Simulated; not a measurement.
# The cost of calculations on GaAlGeH3F

GaAlGeH3F has 7 atoms, and is taken here as neutral and with spin multiplicity 1. A run at the r²SCAN-D4/def2-SVP level (111 basis functions) needed 1.0 s, on 2 threads of an Intel Xeon 6975P-C (Granite Rapids).

Neighbour distances include: Al–Ge 2.42 Å, Ga–F 2.20 Å, Al–F 1.81 Å, Ge–H 1.74 to 1.75 Å. Single points, computed with an electronic-structure code. Each run used 2 threads of an Intel Xeon 6975P-C (Granite Rapids).
- r²SCAN-D4 (def2-SVP, 111 functions; no search from other starts): 1.0 s; energy −4345.23234 hartree, HOMO–LUMO gap 2.54 eV
- HF (STO-3G, 53 functions): 1.3 s; energy −4291.30674 hartree

No ratio is drawn from the two times, since the runs differ in settings.

The r²SCAN-D4/def2-SVP run was launched with `dft run input.yaml --threads 2 --pin off --max-ram 4350MiB --events-out events.jsonl --progress --plain --runs-dir runs`.

Each time is the wall time of a single run on a host shared with other jobs, which makes it rough. The program was a development build of December 2026, and later builds may differ in speed. Unless noted, its times include a search for a lower state from other starts. The results hold for the settings shown, and need not be converged.
